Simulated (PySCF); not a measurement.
# C6H10O at 2 levels of theory: results, times and hardware

C6H10O (SMILES C=CC1CCCO1) has 17 atoms, and is taken here as neutral and with spin multiplicity 1. A TDDFT calculation at the PBE0/def2-SVPD level (223 basis functions) needed 29 s in PySCF, on 1 thread of an AMD EPYC 9R14 (Zen 4). Every run below took under a minute.

Neighbour distances: C–O 1.41 to 1.43 Å, C–C 1.32 to 1.54 Å, C–H 1.08 to 1.10 Å. TDDFT calculation with polarisability and fields on a grid, run with PySCF 2.14.0 (with in-house routines). Settings: def2-SVPD (223 functions); density fitting. PBE0 (6 singlets and 2 triplets) took 29 s on 1 thread of an AMD EPYC 9R14 (Zen 4). Result: lowest singlet excitation 6.26 eV, HOMO–LUMO gap 7.38 eV.

Another geometry was used too. Neighbour distances: C–O 1.41 to 1.42 Å, C–C 1.32 to 1.55 Å, C–H 1.08 to 1.10 Å. NMR calculation, run with PySCF 2.14.0 (with in-house routines). Settings: pcSseg-1 (169 functions); density fitting; continuum solvent, methanol. KT3 took 20 s on 1 thread of an Intel Xeon Platinum 8488C (Sapphire Rapids). Result: mean C shielding 104.2 ppm, mean H shielding 27.88 ppm, HOMO–LUMO gap 5.14 eV.

Each time is the wall time of a single run on a shared host, where other jobs can slow it. The results hold for the settings shown, and need not be converged.
